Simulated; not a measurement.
# Timings for C4H11GaSi: r²SCAN, CCSD(T) and more

C4H11GaSi (SMILES C=[CH][Ga]([CH3])[CH2][SiH3]) has 17 atoms, and is taken here as neutral and with spin multiplicity 1. A run at the CCSD(T)/def2-SVP level (161 basis functions) finished in 2.3 min, on 2 threads of an Intel Xeon at 2.5 GHz (Skylake/Cascade Lake). Every run below took under five minutes.

Neighbour distances include: Ga–C 1.96 to 1.98 Å, Si–C 1.87 Å, C–C 1.35 Å, Si–H 1.50 Å. Single points, run with an electronic-structure code. Each one ran with 2 threads of an Intel Xeon at 2.5 GHz (Skylake/Cascade Lake).

| Method | Basis | Energy (hartree) | Correlation energy (hartree) | Wall time | Notes |
| --- | --- | --- | --- | --- | --- |
| MP2 | def2-TZVPP (368 functions) | −2371.14905 | −1.04229 | 54 s | 18 frozen orbitals |
| CCSD(T) | def2-SVP (161 functions) | −2370.55527 | −0.97263 | 2.3 min | 18 frozen orbitals |

No cost ratio is given, since the runs differ in settings.

Another geometry was used too. Neighbour distances include: Ga–C 2.03 to 2.05 Å, Si–C 1.90 Å, C–C 1.33 Å, Si–H 1.47 Å. Single point, computed with an electronic-structure code. Settings: def2-SVP (161 functions); no search from other starts. r²SCAN-D4 took 7.5 s on 2 threads of an Intel Xeon at 2.5 GHz (Skylake/Cascade Lake). Result: energy −2372.77132 hartree, HOMO–LUMO gap 4.61 eV.

The CCSD(T)/def2-SVP run was launched with `dft run input.yaml --threads 2 --pin off --max-ram 5220MiB --events-out events.jsonl --progress --plain --runs-dir runs`.

Each time is the wall time of a single run on a host shared with other jobs, which makes it rough. The times of the program are those of a development build of December 2026. Unless noted, its times include a search for a lower state from other starts. Results belong to these settings; their convergence is not shown here.
